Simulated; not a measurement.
The cost of calculations on Al32CH4O49

The system is a slab of composition Al32CH4O49. A run at the HSE06-D3(BJ) level (86 atoms, 1×1×1 k mesh) took 31 s, on one NVIDIA H100 GPU and 5 threads of an AMD EPYC 7R13 (Zen 3). Every run below took under a minute.

Cell: 86 atoms, edges of 9.518, 9.518 and 23.672 Å, angles of 90°, 90° and 120°. Single points, run with an electronic-structure code. Settings: a 1×1×1 k mesh; no spin polarisation. Each one ran with one NVIDIA H100 GPU and 5 threads of an AMD EPYC 7R13 (Zen 3).

Method         Basis        Gap (eV)  Largest force (eV/Å)  Wall time  Notes
PBE            PAW, 420 eV  0.46      6.452                 10 s       also forces
revPBE-D3(BJ)  PAW, 420 eV  0.46      6.521                 10 s       also forces
r²SCAN         PAW, 500 eV  0.77      7.256                 17 s       also forces
HSE06-D3(BJ)   PAW, 420 eV  1.59      –                     31 s

No ratio to PBE is drawn for r²SCAN or HSE06-D3(BJ), since the runs differ in settings. From PBE to HSE06-D3(BJ) the gap goes from 0.46 to 1.59 eV. The forces show that the atoms are well away from equilibrium. A busy host probably lengthened these runs.

Each time is the wall time of a single run on a host shared with other jobs, which makes it rough. Other jobs may have used the GPU too. The times of the program are those of a development build of December 2026. Gaps lie between the cell's highest filled and lowest empty level on the k mesh. The 1×1×1 mesh is coarse, and a denser one would cost more. The results hold for the settings shown, and need not be converged.
